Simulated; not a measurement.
# HfH3SeO2F: results and run times by method

HfH3SeO2F has 8 atoms, and is taken here as neutral and with spin multiplicity 1. A geometry optimisation at the PBE0-D4/def2-TZVP level (199 basis functions) finished in 2.2 min, on 4 threads of an Intel Xeon Platinum 8259CL (Cascade Lake). Every run below took under five minutes.

Neighbour distances at the start include: Hf–Se 2.45 Å, Hf–F 1.86 Å, Hf–O 1.85 Å, Hf–H 2.38 to 2.49 Å. Geometry optimisation, run with an electronic-structure code. Settings: def2-TZVP (199 functions); core potential. PBE0-D4 took 2.2 min on 4 threads of an Intel Xeon Platinum 8259CL (Cascade Lake). Result: energy −2701.51194 hartree, dipole 3.63 D.

Another geometry was used too. Neighbour distances include: Hf–Se 2.45 Å, Hf–F 1.87 Å, Hf–O 1.85 Å, Hf–H 2.38 to 2.44 Å. Single point, computed with an electronic-structure code. Settings: def2-SVP (121 functions); no search from other starts; core potential. r²SCAN-D4 took 7.5 s on 2 threads of an AMD EPYC (Zen 3). Result: energy −2701.31558 hartree.

The PBE0-D4/def2-TZVP run was launched with `dft run in.yaml --threads 4 --pin off --events-out ev --progress --plain --max-ram 10444MiB`.

Times are wall-clock times, each measured once on a shared host, where other jobs can slow it. The program was a development build of December 2026, and later builds may differ in speed. Unless noted, its times include a search for a lower state from other starts. The results hold for the settings shown, and need not be converged.
